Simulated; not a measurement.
# The cost of calculations on Ti36C3N36H6O

The system is a slab of composition Ti36C3N36H6O. A run at the r²SCAN level (82 atoms, 4×4×1 k mesh) finished in 8.4 s, on one NVIDIA H100 GPU and 4 threads of an AMD EPYC 7R13 (Zen 3). Every run below took under ten seconds.

Cell: 82 atoms, edges of 8.994, 8.994 and 21.860 Å, angles of 90°. Single points with forces, run with an electronic-structure code. Settings: a 4×4×1 k mesh; no spin polarisation. Each run used one NVIDIA H100 GPU and 4 threads of an AMD EPYC 7R13 (Zen 3).

| Method | Basis | Gap (eV) | Largest force (eV/Å) | Wall time |
| --- | --- | --- | --- | --- |
| PBE | PAW, 420 eV | none | 2.087 | 5.8 s |
| revPBE-D3(BJ) | PAW, 420 eV | none | 2.389 | 6.4 s |
| r²SCAN | PAW, 500 eV | none | 2.201 | 8.4 s |

No ratio to PBE is drawn for r²SCAN, since the runs differ in settings. The forces show that the atoms are well away from equilibrium.

Each time is the wall time of a single run on a shared host, where other jobs can slow it. Other jobs may have used the GPU too. The program was a development build of December 2026, and later builds may differ in speed. The results hold for the settings shown, and need not be converged.
